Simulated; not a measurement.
# C10H10Ru: results and run times by method

C10H10Ru has 21 atoms, and is taken here with a charge of +1 and with spin multiplicity 4, which need not be its ground state. A run at the MP2/def2-SVP level (221 basis functions) finished in 12 s, on 4 threads of an Intel Xeon at 2.6 GHz, building on an earlier run. Every run below took under five minutes.

Neighbour distances: Ru–C 2.16 to 2.51 Å, C–C 1.40 to 1.45 Å, C–H 1.09 Å. Single points, run with an electronic-structure code. Settings: unrestricted; no search from other starts; core potential; started from an earlier run. Hardware for each run: 4 threads of an Intel Xeon at 2.6 GHz.

| Method | Basis | Energy (hartree) | Correlation energy (hartree) | Wall time | Notes |
| --- | --- | --- | --- | --- | --- |
| PBE-D4 | def2-TZVP (410 functions) | −481.40987 | – | 15 s |  |
| r²SCAN-D4 | def2-TZVP (410 functions) | −481.69296 | – | 26 s |  |
| BHLYP-D4 | def2-TZVP (410 functions) | −481.50051 | – | 2.4 min |  |
| PBE0-D4 | def2-TZVP (410 functions) | −481.40524 | – | 46 s |  |
| MP2 | def2-SVP (221 functions) | −479.77170 | −1.71887 | 12 s | 10 frozen orbitals |

No ratio to PBE-D4/def2-TZVP is drawn for the higher levels, because of different settings or a start from an earlier run. ⟨S²⟩ of the unrestricted determinant reaches 3.98, against 3.75 for a pure spin state.

The MP2/def2-SVP run was launched with `dft run in.yaml --threads 4 --pin off --events-out ev --progress --plain --max-ram 6963MiB`.

Times are wall-clock times, each measured once on a host shared with other jobs, which makes it rough. The times of the program are those of a development build of December 2026. Results belong to these settings; their convergence is not shown here.
